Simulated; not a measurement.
The cost of calculations on Pb3GeS4

The system is a crystal of composition Pb3GeS4. A run at the r²SCAN level (8 atoms, 4×4×4 k mesh) finished in 9.9 s, on 2 threads of an Arm Neoverse V1. Every run below took under ten seconds.

Cell: 8 atoms, space group Pm-3m, edges of 5.867 Å, angles of 90°, 25.24 Å³ per atom. Single points with forces, stress and bands on a path, computed with an electronic-structure code. Settings: a 4×4×4 k mesh; no spin polarisation. Each run used 2 threads of an Arm Neoverse V1.

Method  Basis        Gap (eV)  Pressure (GPa)  Wall time
PBE     PAW, 420 eV  0.02      0.9             4.0 s
r²SCAN  PAW, 500 eV  0.15      0.0             9.9 s

No cost ratio is given, since the runs differ in settings.

The r²SCAN run was launched with:
    dft run input.yaml --threads 2 --pin off --max-ram 3686MiB --backend cpu --events-out ev --progress --plain --runs-dir out

Times are wall-clock times, each measured once on a shared host, where other jobs can slow it. The program was a development build of December 2026, and later builds may differ in speed. Gaps are read on the k mesh, which can miss the band edges. The results hold for the settings shown, and need not be converged.
